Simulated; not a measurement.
# Timings for C4H4Cl2O2: HF and r²SCAN

C4H4Cl2O2 (SMILES C=C(OC=O)C(Cl)Cl) has 12 atoms, and is taken here as neutral and with spin multiplicity 1. A run at the r²SCAN-D4/def2-SVP level (140 basis functions) finished in 1.7 s, on 4 threads of an Arm Neoverse V2.

Neighbour distances: C–Cl 1.78 Å, C–O 1.19 to 1.38 Å, C–C 1.32 to 1.50 Å, C–H 1.07 to 1.10 Å. Single points, run with an electronic-structure code. Each run used 4 threads of an Arm Neoverse V2.
- r²SCAN-D4 (def2-SVP, 140 functions; no search from other starts): 1.7 s; energy −1224.91218 hartree
- HF (STO-3G, 52 functions): 0.20 s; energy −1208.72206 hartree

No cost ratio is given, since the runs differ in settings.

The r²SCAN-D4/def2-SVP run was launched with `dft run input.yaml --threads 4 --pin off --max-ram 7830MiB --events-out events.jsonl --progress --plain --runs-dir runs`.

Times are wall-clock times, each measured once on a shared host, where other jobs can slow it. The times of the program are those of a development build of December 2026. Unless noted, its times include a search for a lower state from other starts. Results belong to these settings; their convergence is not shown here.
